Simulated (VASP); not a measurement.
# SnTe (Fm-3m) in VASP: a series of runs

One crystal, SnTe, is run at these levels: PBE, LDA, PBEsol, r2SCAN; tasks: elastic constants, optics ip.

All numbers are computed with VASP 6.6.1; they aren't measurements. Logs are shortened: lines on timing, memory, paths and dates and some standing lists are left out, and cuts for length are marked.

**Measured values to compare with.**

A printed reference work, textbook reports, for a bulk crystal of SnTe at 300 K: band gap 0.18 eV (direct).

The runs below are set against these values where they give the same quantity.

### Step 1. Starting point

Symmetry: Fm-3m, No. 225, cubic system. Conventional cell: a = 6.302 Å, b = 6.302 Å, c = 6.302 Å, α = 90.00°, β = 90.00°, γ = 90.00°. Te (site symmetry m-3m) has 6 Sn at 3.15 Å as nearest neighbours. Sn (site symmetry m-3m) is surrounded by 6 Te at 3.15 Å.

### Step 2. Elastic constants, PBE

Input file INCAR:

```
  PREC = Accurate
  ENCUT = 600
  EDIFF = 1E-8
  ISMEAR = 0
  SIGMA = 0.01
  LREAL = False
  LASPH = True
  NELM = 100
  ALGO = Normal
  ISIF = 3
  LWAVE = False
  LCHARG = True
  GGA = PE
  IBRION = 6
  NFREE = 2
  POTIM = 0.015
  NSW = 1
```

Input file KPOINTS:

```
Automatic mesh
0
Gamma
  5 5 5
```

Input file POSCAR:

```
SnTe
1.0
    0.0000000000      3.1508500000      3.1508500000
    3.1508500000      0.0000000000      3.1508500000
    3.1508500000      3.1508500000      0.0000000000
Te Sn
1 1
Direct
    0.5000000000      0.5000000000      0.5000000000
    0.0000000000      0.0000000000      0.0000000000
```

Potentials or basis: VASP PAW PBE potentials, release 64 (Te, Sn_d).

Launch:

```console
$ cat potpaw_PBE.64/Te/POTCAR potpaw_PBE.64/Sn_d/POTCAR > POTCAR
$ mpirun -np 1 vasp_std > vasp.out
```

OUTCAR:

```text
PREC = Accurate
   ENCUT = 600
   EDIFF = 1E-8
   ISMEAR = 0
   LREAL = False
   LASPH = True
   NELM = 100
   ISIF = 3
   GGA = PE
   IBRION = 6
   NFREE = 2
   POTIM = 0.015
   NSW = 1

 ion  position               nearest neighbor table
   1  0.500  0.500  0.500-   2 3.15   2 3.15   2 3.15   2 3.15   2 3.15   2 3.15
   2  0.000  0.000  0.000-   1 3.15   1 3.15   1 3.15   1 3.15   1 3.15   1 3.15

  LATTYP: Found a face centered cubic cell.
 ALAT       =     6.3017000000

  Lattice vectors:

 A1 = (   0.0000000000,   3.1508500000,   3.1508500000)
 A2 = (   3.1508500000,   0.0000000000,   3.1508500000)
 A3 = (   3.1508500000,   3.1508500000,   0.0000000000)

Analysis of symmetry for initial positions (statically):
=====================================================================
 Subroutine PRICEL returns:
 Original cell was already a primitive cell.

 Routine SETGRP: Setting up the symmetry group for a
 face centered cubic supercell.

 Subroutine GETGRP returns: Found 48 space group operations
[... 9 lines left out ...]

 Routine SETGRP: Setting up the symmetry group for a
 face centered cubic supercell.

 Subroutine GETGRP returns: Found 48 space group operations
[... 11 lines left out ...]
                                     Primitive cell

  volume of cell :      62.5624

  direct lattice vectors                    reciprocal lattice vectors
     0.000000000  3.150850000  3.150850000    -0.158687338  0.158687338  0.158687338
     3.150850000  0.000000000  3.150850000     0.158687338 -0.158687338  0.158687338
     3.150850000  3.150850000  0.000000000     0.158687338  0.158687338 -0.158687338

  length of vectors
     4.455974803  4.455974803  4.455974803     0.274854533  0.274854533  0.274854533

  position of ions in fractional coordinates (direct lattice)
     0.500000000  0.500000000  0.500000000
     0.000000000  0.000000000  0.000000000

  ion indices of the primitive-cell ions
   primitive index   ion index
                 1           1
                 2           2

----------------------------------------------------------------------------------------

 KPOINTS: Automatic mesh

Automatic generation of k-mesh.
 Grid dimensions read from file:
 generate k-points for:    5    5    5

 Generating k-lattice:

  Cartesian coordinates                     Fractional coordinates (reciprocal lattice)
    -0.031737468  0.031737468  0.031737468     0.200000000  0.000000000  0.000000000
     0.031737468 -0.031737468  0.031737468     0.000000000  0.200000000  0.000000000
     0.031737468  0.031737468 -0.031737468     0.000000000  0.000000000  0.200000000

  Length of vectors
     0.054970907  0.054970907  0.054970907

  Shift w.r.t. Gamma in fractional coordinates (k-lattice)
     0.000000000  0.000000000  0.000000000

 Subroutine IBZKPT returns following result:
 ===========================================

 Found     10 irreducible k-points:

 Following reciprocal coordinates:
            Coordinates               Weight
  0.000000  0.000000  0.000000      1.000000
  0.200000  0.000000  0.000000      8.000000
  0.400000  0.000000  0.000000      8.000000
[... 48 lines left out ...]
  Thomas-Fermi vector in A             =   2.256026
   LORBIT       =      0    0 simple, 1 ext, 2 COOP (PROOUT), +10 PAW based schemes
   GGA     = PE    functional components
   LHFCALC =     F    Hartree Fock is set to
   AEXX    =    0.0000 exact exchange contribution
   IVDW    =     0    specifies the selected vdW correction
   LEPSILON=     F    determine dielectric tensor
   LRPA    =     F    only Hartree local field effects (RPA)
 finite differences with symmetry
 non-spin polarized calculation
 Gauss-broadening in eV      SIGMA  =   0.01
  energy-cutoff  :      600.00
  volume of cell :       62.56
 maximum number of plane-waves:      2107
   NGX = 17   NGY = 17   NGZ = 17

--------------------------------------- Ionic step        1  -------------------------------------------

 number of electron      19.9999998 magnetization

 Free energy of the ion-electron system (eV)
  ---------------------------------------------------
  ext. energy  EPLUGINS =         0.00000000
  ---------------------------------------------------
  free energy    TOTEN  =        -7.54756311 eV

  energy without entropy =       -7.54756311  energy(sigma->0) =       -7.54756311

------------------------ aborting loop because EDIFF is reached ----------------------------------------

  FORCE on cell =-STRESS in cart. coord.  units (eV):
  Direction    XX          YY          ZZ          XY          YZ          ZX
  --------------------------------------------------------------------------------------
  -------------------------------------------------------------------------------------
  Total        0.8710533      0.8710533      0.8710533      0.0000000      0.0000000     -0.0000000
  in kB       22.3070483     22.3070483     22.3070483      0.0000000      0.0000000     -0.0000000
  external PRESSURE =      22.3070483 kB  Pullay stress =       0.0000000 kB
[... 89 lines left out ...]
  FREE ENERGIE OF THE ION-ELECTRON SYSTEM (eV)
  ---------------------------------------------------
  free  energy   TOTEN  =        -7.5278764133 eV

  energy  without entropy=       -7.5278764133  energy(sigma->0) =       -7.52787641

[... ionic steps 4 to 14 ...]

--------------------------------------- Ionic step       15  -------------------------------------------

 number of electron      19.9999998 magnetization

------------------------ aborting loop because EDIFF is reached ----------------------------------------
[... 67 lines left out ...]
--------------------------------------- Ionic step       17  -------------------------------------------

 number of electron      19.9999999 magnetization

 Free energy of the ion-electron system (eV)
  ---------------------------------------------------
  ext. energy  EPLUGINS =         0.00000000
  ---------------------------------------------------
  free energy    TOTEN  =        -7.54757969 eV

  energy without entropy =       -7.54757969  energy(sigma->0) =       -7.54757969

 E-fermi :   6.6928     XC(G=0):  -9.5007

 val. band max:        6.6140521273   @ k =   0.0000  -0.2000   0.2000
 cond. band min:       7.5328208604   @ k =   0.4000   0.0000   0.0000
 fundamental gap:      0.9187687331
 Fermi energy:         6.6927702445

 k-point     1 :       0.0000    0.0000    0.0000
  band No.  band energies     occupation
      1     -14.9594      2.00000
      2     -14.9594      2.00000
      3     -14.9530      2.00000
      4     -14.9529      2.00000
      5     -14.9529      2.00000
      6      -5.8541      2.00000
      7       2.2722      2.00000
      8       4.8062      2.00000
      9       4.8070      2.00000
     10       4.8070      2.00000
     11      10.3008      0.00000
     12      10.3008      0.00000
     13      10.3030      0.00000
     14      11.7034      0.00000
[... 316 lines left out ...]
  FREE ENERGIE OF THE ION-ELECTRON SYSTEM (eV)
  ---------------------------------------------------
  free  energy   TOTEN  =        -7.5475796860 eV

  energy  without entropy=       -7.5475796860  energy(sigma->0) =       -7.54757969

 INTERNAL STRAIN TENSORS FROM STRAINED CELLS
 ============================================

 INTERNAL STRAIN TENSOR FOR ION    1 for displacements in x,y,z  (eV/Angst):
          X           Y           Z          XY          YZ          ZX
  --------------------------------------------------------------------------------
  x     0.00000     0.00000    -0.00000     0.00000     0.00000     0.00000
  y    -0.00000     0.00000     0.00000    -0.00000     0.00000     0.00000
  z     0.00000    -0.00000     0.00000     0.00000    -0.00000    -0.00000

 INTERNAL STRAIN TENSORS FROM DISPLACED ATOMS
 ============================================

 INTERNAL STRAIN TENSOR FOR ION    1 for displacements in x,y,z  (eV/Angst):
          X           Y           Z          XY          YZ          ZX
  --------------------------------------------------------------------------------
  x     0.00000     0.00000     0.00000     0.00000     0.00000     0.00000
  y     0.00000     0.00000     0.00000     0.00000     0.00000     0.00000
  z     0.00000     0.00000     0.00000     0.00000     0.00000     0.00000

 INTERNAL STRAIN TENSOR FOR ION    2 for displacements in x,y,z  (eV/Angst):
          X           Y           Z          XY          YZ          ZX
  --------------------------------------------------------------------------------
  x     0.00000     0.00000     0.00000     0.00000     0.00000     0.00000
  y     0.00000     0.00000     0.00000     0.00000     0.00000     0.00000
  z     0.00000     0.00000     0.00000     0.00000     0.00000     0.00000

 Eigenvectors and eigenvalues of the dynamical matrix
 ----------------------------------------------------

   1 f  =    0.001484 THz     0.009325 2PiTHz    0.049507 cm-1     0.006138 meV
             X         Y         Z           dx          dy          dz
      3.150850  3.150850  3.150850    -0.347712   -0.582004    0.237581
      0.000000  0.000000  0.000000    -0.336705   -0.563582    0.230061
[... 21 lines left out ...]
   6 f/i=    0.753171 THz     4.732313 2PiTHz   25.123082 cm-1     3.114864 meV
             X         Y         Z           dx          dy          dz
      3.150850  3.150850  3.150850     0.695646   -0.000000    0.000000
      0.000000  0.000000  0.000000    -0.718385   -0.000000    0.000000

--------------------------------------------------------------------------------------------------------

 ELASTIC MODULI CONTR FROM IONIC RELAXATION (kBar)
 Direction    XX          YY          ZZ          XY          YZ          ZX
 --------------------------------------------------------------------------------
 XX           0.0000      0.0000      0.0000      0.0000      0.0000      0.0000
 YY           0.0000      0.0000      0.0000      0.0000      0.0000      0.0000
 ZZ           0.0000      0.0000      0.0000      0.0000      0.0000      0.0000
 XY           0.0000      0.0000      0.0000      0.0000      0.0000      0.0000
 YZ           0.0000      0.0000      0.0000      0.0000      0.0000      0.0000
 ZX           0.0000      0.0000      0.0000      0.0000      0.0000      0.0000
 --------------------------------------------------------------------------------

 TOTAL ELASTIC MODULI (kBar)
 Direction    XX          YY          ZZ          XY          YZ          ZX
 --------------------------------------------------------------------------------
 XX        1403.0667      5.0494      5.0494     -0.0000      0.0000      0.0000
 YY           5.0494   1403.0667      5.0494      0.0000     -0.0000      0.0000
 ZZ           5.0494      5.0494   1403.0667      0.0000     -0.0000     -0.0000
 XY          -0.0000      0.0000      0.0000    160.9452     -0.0000      0.0000
 YZ           0.0000     -0.0000     -0.0000     -0.0000    160.9452      0.0000
 ZX           0.0000      0.0000     -0.0000      0.0000      0.0000    160.9452
 --------------------------------------------------------------------------------
```

Wall time 2.3 min (1 thread of Intel Xeon 6975P-C (Granite Rapids), shared host); peak memory 0.25 GiB.

Results:

- Elastic constants C11, C12, C44: 143, 3, 16 GPa
- Voigt bulk modulus: 49 GPa
- Highest phonon frequency at Γ, LO-TO splitting left out: 0 cm⁻¹
- Most unstable mode: 25i cm⁻¹

Phonon frequencies in cm⁻¹ (negative: imaginary):
```tsv
q point	frequencies
(0.000, 0.000, 0.000)	-25 -25 -25 0 0 0
```

Elastic tensor in Voigt notation (GPa, in the Cartesian axes of the cell as first typed):
```
143   3   3   0   0   0
  3 143   3   0   0   0
  3   3 143   0   0   0
  0   0   0  16   0   0
  0   0   0   0  16   0
  0   0   0   0   0  16
```

Clamped-ion elastic tensor (GPa):
```
143   3   3   0   0   0
  3 143   3   0   0   0
  3   3 143   0   0   0
  0   0   0  16   0   0
  0   0   0   0  16   0
  0   0   0   0   0  16
```

On the elastic constants: the cell is under a pressure of 2.2 GPa, the mean of the first three numbers on the first "in kB" line of OUTCAR. By convention, VASP's IBRION = 6 tables give the curvature of the energy in logarithmic strain, while the moduli and stability follow from the slopes of stress against strain. In a stressed cell the two differ by the pressure in the nine constants of the upper-left block (C11, C12, …, C33). So 2.2 GPa was added to those nine, and the others, such as C44, are unchanged. That makes C11 143 GPa in place of 140, and the Voigt bulk modulus 49 GPa in place of 47. The table in the OUTCAR excerpt is as VASP printed it.

Caveat: the cell is under stress, which shifts elastic constants; some modes are imaginary; this odd mesh misses L, where the gap lies, so gap, dielectric constants and Born charges aren't listed.

### Step 3. Optics ip, PBE

Input file INCAR:

```
SYSTEM = SnTe
PREC     = Accurate       ! precision mode
ENCUT    = 280            ! plane-wave cutoff, eV
ISMEAR   = 0              ! smearing method
SIGMA    = 0.02           ! smearing width, eV
EDIFF    = 1E-7           ! SCF threshold, eV
LASPH    = .TRUE.         ! aspherical terms in the spheres
KPAR     = 4            
LWAVE    = .TRUE.         ! write WAVECAR
LCHARG   = .FALSE.        ! write CHGCAR
LOPTICS  = .TRUE.         ! frequency-dependent dielectric function
ALGO     = Normal         ! electronic algorithm
NBANDS   = 26             ! bands
NEDOS    = 2000           ! points of the DOS
CSHIFT   = 0.1          
GGA      = PE             ! functional
```

Input file KPOINTS:

```
k-points
0
Gamma
  8 8 8
```

POSCAR is that of step 2.

Potentials or basis: VASP PAW PBE potentials, release 64 (Te, Sn_d).

Launch:

```console
$ cat potpaw_PBE.64/Te/POTCAR potpaw_PBE.64/Sn_d/POTCAR > POTCAR
$ mpirun -np 4 vasp_std > vasp.out
```

OUTCAR:

```text
SYSTEM = SnTe
   PREC = Accurate
   ENCUT = 280
   ISMEAR = 0
   EDIFF = 1E-7
   LASPH = .TRUE.

   CSHIFT = 0.1
   GGA = PE

 ion  position               nearest neighbor table
   1  0.500  0.500  0.500-   2 3.15   2 3.15   2 3.15   2 3.15   2 3.15   2 3.15
   2  0.000  0.000  0.000-   1 3.15   1 3.15   1 3.15   1 3.15   1 3.15   1 3.15

  LATTYP: Found a face centered cubic cell.
 ALAT       =     6.3017000000

  Lattice vectors:

 A1 = (   0.0000000000,   3.1508500000,   3.1508500000)
 A2 = (   3.1508500000,   0.0000000000,   3.1508500000)
 A3 = (   3.1508500000,   3.1508500000,   0.0000000000)

Analysis of symmetry for initial positions (statically):
[... 834 lines left out ...]
     1.01403    96.32141    96.32141    96.32141    -0.00000    -0.00000     0.00000
     1.52105    71.55783    71.55783    71.55783     0.00000     0.00000     0.00000
     2.02806    29.20204    29.20204    29.20204     0.00000     0.00000     0.00000
     2.53508    24.58857    24.58857    24.58857     0.00000    -0.00000     0.00000
[... 92 lines left out ...]
    49.68748     0.00057     0.00057     0.00057     0.00000    -0.00000     0.00000
    50.19449     0.00054     0.00054     0.00054     0.00000    -0.00000     0.00000

  frequency dependent      REAL DIELECTRIC FUNCTION (independent particle, no local field effects) density-density
     E(ev)        X           Y           Z          XY          YZ          ZX
  --------------------------------------------------------------------------------------------------------------
     0.00000   171.09343   171.09343   171.09343    -0.00000     0.00000    -0.00000
     0.50702    65.39276    65.39276    65.39276     0.00000    -0.00000     0.00000
     1.01403    27.67586    27.67586    27.67586     0.00000     0.00000     0.00000
     1.52105     1.18966     1.18966     1.18966    -0.00000    -0.00000    -0.00000
     2.02806    -5.24442    -5.24442    -5.24442    -0.00000    -0.00000    -0.00000
     2.53508   -21.18928   -21.18928   -21.18928    -0.00000    -0.00000    -0.00000
[... 92 lines left out ...]
    49.68748     0.88254     0.88254     0.88254    -0.00000    -0.00000    -0.00000
    50.19449     0.88535     0.88535     0.88535    -0.00000    -0.00000    -0.00000

  frequency dependent IMAGINARY DIELECTRIC FUNCTION (independent particle, no local field effects) current-current
     E(ev)      X         Y         Z        XY        YZ        ZX
  --------------------------------------------------------------------------------------------------------------
     0.00000   883.96205   883.96205   883.96205     0.00000     0.00000    -0.00000
     0.50702    36.70342    36.70342    36.70342     0.00000     0.00000    -0.00000
     1.01403   100.53034   100.53034   100.53034    -0.00000     0.00000    -0.00000
     1.52105    71.20867    71.20867    71.20867    -0.00000     0.00000     0.00000
     2.02806    28.54464    28.54464    28.54464    -0.00000     0.00000    -0.00000
     2.53508    22.80081    22.80081    22.80081    -0.00000     0.00000    -0.00000
[... 92 lines left out ...]
    49.68748     0.00009     0.00009     0.00009    -0.00000     0.00000     0.00000
    50.19449     0.00009     0.00009     0.00009    -0.00000     0.00000     0.00000

  frequency dependent      REAL DIELECTRIC FUNCTION (independent particle, no local field effects) current-current
     E(ev)        X           Y           Z          XY          YZ          ZX
  --------------------------------------------------------------------------------------------------------------
     0.00000    -5.88560    -5.88560    -5.88560    -0.00000    -0.00000     0.00000
     0.50702    65.11716    65.11716    65.11716    -0.00000    -0.00000    -0.00000
     1.01403     9.79905     9.79905     9.79905    -0.00000    -0.00000     0.00000
     1.52105    -7.45276    -7.45276    -7.45276     0.00000     0.00000    -0.00000
     2.02806    -7.66227    -7.66227    -7.66227    -0.00000    -0.00000    -0.00000
     2.53508   -22.83852   -22.83852   -22.83852     0.00000    -0.00000     0.00000
[... 92 lines left out ...]
    49.68748     0.88323     0.88323     0.88323     0.00000    -0.00000     0.00000
    50.19449     0.88603     0.88603     0.88603     0.00000    -0.00000     0.00000
```

stdout:

```text
POSCAR found type information on POSCAR TeSn
 POSCAR found :  2 types and       2 ions
 scaLAPACK will be used
 LDA part: xc-table for (Slater+PW92), standard interpolation
 POSCAR, INCAR and KPOINTS ok, starting setup
 FFT: planning ... GRIDC
 FFT: planning ... GRID_SOFT
 FFT: planning ... GRID
 WAVECAR not read
 entering main loop
 writing wavefunctions
 optical routines
 imaginary and real dielectric function
 recalculating local potential from charge density
 direction            1
 direction            2
 direction            3
```

It took 5.7 s on 4 MPI ranks of AMD EPYC 9R45 (Zen 5), shared host; peak memory 0.13 GiB.

Results:

| Quantity | Value |
| --- | --- |
| Band gap on the k mesh | 0.10 eV, direct |

Caveat: the cutoff is under 1.25 times the usual one of these potentials, so pressure, stress and relaxed cells hold a basis-set (Pulay) error; spin-orbit coupling is left out, which moves the levels of the heavy elements.

(Continued in part 2 of 3.)
